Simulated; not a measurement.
# Timings for Ga48O71Cl: r²SCAN and HSE06

The system is a supercell of composition Ga48O71Cl with a charge of +2 per cell. A run at the HSE06 level (120 atoms, 1×1×1 shifted k mesh) finished in 4.9 min, on one NVIDIA H100 GPU and 4 threads of an AMD EPYC 7R13 (Zen 3). Every run below took under ten minutes.

Cell: 120 atoms, edges of 12.277, 9.142 and 11.621 Å, angles of 90°, 103.7° and 90°, 10.56 Å³ per atom. Single points with forces, populations and analysis of states, computed with an electronic-structure code. Settings: a 1×1×1 shifted k mesh; spin-polarised; symmetry off. Hardware for each run: one NVIDIA H100 GPU and 4 threads of an AMD EPYC 7R13 (Zen 3).

| Method | Basis | Gap (eV) | Largest force (eV/Å) | Net moment (μB) | Wall time |
| --- | --- | --- | --- | --- | --- |
| r²SCAN | PAW, 500 eV | 0.05 | 0.155 | 1.00 | 28 s |
| HSE06 | PAW, 420 eV | 0.21 | 0.230 | 1.00 | 4.9 min |

No cost ratio is given, since the runs differ in settings. At one k point in this cell, the results of HSE06 may be off.

The HSE06 run was launched with `dft run in.yaml --threads 4 --pin off --max-ram 61750MiB --runs-dir r --events-out ev --progress --plain --backend cuda --devices 0, --max-vram 37GiB`.

Each time is the wall time of a single run on a host shared with other jobs, which makes it rough. Other jobs may have used the GPU too. The times of the program are those of a development build of December 2026. With spin, its times can include a search for a lower state. Gaps lie between the cell's highest filled and lowest empty level on the k mesh. The results hold for the settings shown, and need not be converged.
